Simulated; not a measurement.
# The cost of calculations on C2H4BFN

C2H4BFN (SMILES F[BH-]1C=CN1) has 9 atoms, and is taken here with a charge of −1 and with spin multiplicity 1. A run at the r²SCAN-D4/def2-SVPD level (135 basis functions) took 5.7 s, on 2 threads of an AMD EPYC (Zen 3).

Neighbour distances include: B–F 1.43 Å, C–N 1.40 Å, C–C 1.33 Å, B–N 1.60 Å. Single points, computed with an electronic-structure code. Each one ran with 2 threads of an AMD EPYC (Zen 3).

| Method | Basis | Energy (hartree) | Wall time | Notes |
| --- | --- | --- | --- | --- |
| r²SCAN-D4 | def2-SVPD (135 functions) | −257.79508 | 5.7 s | no search from other starts |
| HF | STO-3G (29 functions) | −253.15849 | 0.59 s |  |

No cost ratio is given, since the runs differ in settings.

The r²SCAN-D4/def2-SVPD run was launched with `dft run input.yaml --threads 2 --pin off --max-ram 4350MiB --events-out events.jsonl --progress --plain --runs-dir runs`.

Times are wall-clock times, each measured once on a shared host, where other jobs can slow it. The program was a development build of December 2026, and later builds may differ in speed. Unless noted, its times include a search for a lower state from other starts. The results hold for the settings shown, and need not be converged.
